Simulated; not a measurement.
The cost of calculations on CHF2SeSi

CHF2SeSi has 6 atoms, and is taken here as neutral and with spin multiplicity 2. A run at the r²SCAN-D4/def2-SVP level (97 basis functions) needed 5.4 s, on 2 threads of an Intel Xeon Platinum 8259CL (Cascade Lake).

Neighbour distances: Se–F 1.89 Å, Si–F 1.57 Å, Si–C 1.71 Å, C–H 1.09 Å. No bond of normal length joins CHFSi and SeF, which come within 2.53 Å. Single points, run with an electronic-structure code. Settings: unrestricted. Each one ran with 2 threads of an Intel Xeon Platinum 8259CL (Cascade Lake).

Method     Basis                    Energy (hartree)  Wall time  Notes
r²SCAN-D4  def2-SVP (97 functions)  −2928.54018       5.4 s      no search from other starts
HF         STO-3G (43 functions)    −2892.95390       5.1 s

No cost ratio is given, since the runs differ in settings. ⟨S²⟩ of the unrestricted determinant reaches 2.29, against 0.75 for a pure spin state.

The r²SCAN-D4/def2-SVP run was launched with:
    dft run input.yaml --threads 2 --pin off --max-ram 4350MiB --events-out events.jsonl --progress --plain --runs-dir runs

Each time is the wall time of a single run on a shared host, where other jobs can slow it. The program was a development build of December 2026, and later builds may differ in speed. Unless noted, its times include a search for a lower state from other starts. The results hold for the settings shown, and need not be converged.
